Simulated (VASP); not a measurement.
Timings for RuBi: PBE and r²SCAN

The system is a crystal of composition RuBi. A run at the r²SCAN level (2 atoms, 10×10×10 k mesh) needed 2.6 min in VASP, with 1 MPI rank on an Intel Xeon. Every run below took under five minutes.

Cell: 2 atoms, space group F-43m, edges of 4.312 Å, angles of 60°, 28.34 Å³ per atom. Single points, run with VASP 6.6.1. Settings: no spin polarisation. Hardware for each run: 1 MPI rank on an Intel Xeon.

Method  Basis                      k mesh    Gap (eV)  Pressure (GPa)  Wall time
PBE     PAW (Bi_d, Ru_pv), 500 eV  6×6×6     none      0.0             12 s
r²SCAN  PAW (Bi_d, Ru_pv), 550 eV  10×10×10  none      −1.9            2.6 min

No ratio is drawn from the two times, since the runs differ in settings. The time of r²SCAN includes a first step with PBE, which took 42 s.

Each step of the r²SCAN run was launched with:
    mpirun -np 1 vasp_std > vasp.out

Each time is the wall time of a single run on a shared host, where other jobs can slow it. Results belong to these settings; their convergence is not shown here.
